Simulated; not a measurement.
# ZrTaN: results and run times by method

The system is a crystal of composition ZrTaN. A run at the r²SCAN level (6 atoms, 12×12×6 k mesh) finished in 4.6 min, on 1 thread of an Arm Neoverse V1. Every run below took under five minutes.

Cell: 6 atoms, space group P4/nmm, edges of 3.340, 3.340 and 7.851 Å, angles of 90°, 14.60 Å³ per atom. Single points with forces, stress, bands on a path, DOS, Bader charges and populations, computed with an electronic-structure code. Settings: a 12×12×6 k mesh; no spin polarisation. Each run used 1 thread of an Arm Neoverse V1.

| Method | Basis | Gap (eV) | Pressure (GPa) | Largest force (eV/Å) | Wall time | Notes |
| --- | --- | --- | --- | --- | --- | --- |
| PBE | PAW, 420 eV | none | 0.0 | 0.001 | 2.7 min | also fields on a grid |
| PBEsol | PAW, 420 eV | none | −6.6 | 0.118 | 2.3 min | also fields on a grid |
| r²SCAN | PAW, 500 eV | none | −2.0 | 0.172 | 4.6 min |  |

No ratio to PBE is drawn for r²SCAN, since the runs differ in settings.

The r²SCAN run was launched with `dft run input.yaml --threads 1 --pin off --max-ram 2560MiB --backend cpu --events-out ev --progress --plain --runs-dir out`.

Times are wall-clock times, each measured once on a host shared with other jobs, which makes it rough. The program was a development build of December 2026, and later builds may differ in speed. The results hold for the settings shown, and need not be converged.
